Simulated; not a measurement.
# BSi2H7O2 at 8 levels of theory: results, times and hardware

BSi2H7O2 (SMILES OB([SiH3])O[SiH3]) has 12 atoms, and is taken here as neutral and with spin multiplicity 1. A run at the CCSD(T)/def2-TZVPP level (275 basis functions) finished in 3.5 min, on 4 threads of an Arm Neoverse V1. Every run below took under five minutes.

Neighbour distances include: Si–O 1.65 Å, B–Si 2.04 Å, B–O 1.36 to 1.37 Å, Si–H 1.48 to 1.49 Å. Single points, run with an electronic-structure code. Hardware for each run: 4 threads of an Arm Neoverse V1.

| Method | Basis | Energy (hartree) | Correlation energy (hartree) | HOMO–LUMO gap (eV) | Dipole (D) | Wall time | Notes |
| --- | --- | --- | --- | --- | --- | --- | --- |
| PBE-D4 | def2-TZVPP (275 functions) | −758.20425 | – | 5.70 | 1.82 | 3.0 s | also forces |
| r²SCAN-D4 | def2-TZVPP (275 functions) | −758.56874 | – | 6.24 | 1.82 | 6.0 s | also forces |
| PBE0-D4 | def2-TZVPP (275 functions) | −758.27288 | – | 7.92 | – | 3.7 s |  |
| ωB97M-V | def2-TZVPP (275 functions) | −758.60176 | – | 12.03 | 1.80 | 14 s | also forces |
| ωB97X-V | def2-TZVPP (275 functions) | −758.56661 | – | 12.47 | – | 9.5 s |  |
| B2PLYP | def2-TZVPP (275 functions) | −758.34785 | – | – | – | 6.5 s | 13 frozen orbitals |
| MP2 | def2-QZVPP (521 functions) | −757.50303 | −0.88614 | – | – | 27 s | 13 frozen orbitals |
| CCSD(T) | def2-TZVPP (275 functions) | −757.49505 | −0.90516 | – | – | 3.5 min | 13 frozen orbitals |

On like hardware and at like settings, r²SCAN-D4/def2-TZVPP took about 2.0 times as long as PBE-D4/def2-TZVPP, and ωB97M-V/def2-TZVPP about 4.7 times. No ratio to PBE-D4/def2-TZVPP is drawn for the other higher levels, since the runs differ in settings.

The CCSD(T)/def2-TZVPP run was launched with `dft run in.yaml --threads 4 --pin off --events-out ev --progress --plain --max-ram 10444MiB`.

Each time is the wall time of a single run on a shared host, where other jobs can slow it. The program was a development build of December 2026, and later builds may differ in speed. Unless noted, its times include a search for a lower state from other starts. The results hold for the settings shown, and need not be converged.
